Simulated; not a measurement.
# What HF and r²SCAN cost for ZrHOBr3

ZrHOBr3 (SMILES [OH][Zr]([Br])([Br])[Br]) has 6 atoms, and is taken here as neutral and with spin multiplicity 3, which need not be its ground state. A run at the r²SCAN-D4/def2-SVP level (146 basis functions) needed 17 s, on 2 threads of an Arm Neoverse V1.

Neighbour distances: Zr–Br 2.56 to 2.58 Å, Zr–O 1.85 Å, O–H 0.96 Å. Single points, run with an electronic-structure code. Settings: unrestricted. Each one ran with 2 threads of an Arm Neoverse V1.
- r²SCAN-D4 (def2-SVP, 146 functions; no search from other starts; core potential): 17 s; energy −7844.47672 hartree
- HF (STO-3G, 87 functions): 46 s; energy −11211.90641 hartree

No cost ratio is given, since the runs differ in settings.

The r²SCAN-D4/def2-SVP run was launched with `dft run input.yaml --threads 2 --pin off --max-ram 6090MiB --events-out events.jsonl --progress --plain --runs-dir runs`.

Times are wall-clock times, each measured once on a shared host, where other jobs can slow it. The times of the program are those of a development build of December 2026. Unless noted, its times include a search for a lower state from other starts. Results belong to these settings; their convergence is not shown here.
